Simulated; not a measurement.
# InGaGeH3Cl at 2 levels of theory: results, times and hardware

InGaGeH3Cl has 7 atoms, and is taken here as neutral and with spin multiplicity 1. A run at the r²SCAN-D4/def2-SVP level (123 basis functions) took 2.0 s, on 2 threads of an Intel Xeon Platinum 8488C (Sapphire Rapids).

Neighbour distances include: In–Cl 2.60 Å, Ga–Ge 2.50 Å, Ga–Cl 2.36 Å, Ge–H 1.69 to 1.70 Å. Single points, computed with an electronic-structure code. Hardware for each run: 2 threads of an Intel Xeon Platinum 8488C (Sapphire Rapids).

| Method | Basis | Energy (hartree) | HOMO–LUMO gap (eV) | Wall time | Notes |
| --- | --- | --- | --- | --- | --- |
| r²SCAN-D4 | def2-SVP (123 functions) | −4653.43704 | 2.81 | 2.0 s | no search from other starts; core potential |
| HF | STO-3G (75 functions) | −10091.79406 | – | 6.0 s |  |

No ratio is drawn from the two times, since the runs differ in settings.

The r²SCAN-D4/def2-SVP run was launched with `dft run input.yaml --threads 2 --pin off --max-ram 4350MiB --events-out events.jsonl --progress --plain --runs-dir runs`.

Each time is the wall time of a single run on a host shared with other jobs, which makes it rough. The times of the program are those of a development build of December 2026. Unless noted, its times include a search for a lower state from other starts. Results belong to these settings; their convergence is not shown here.
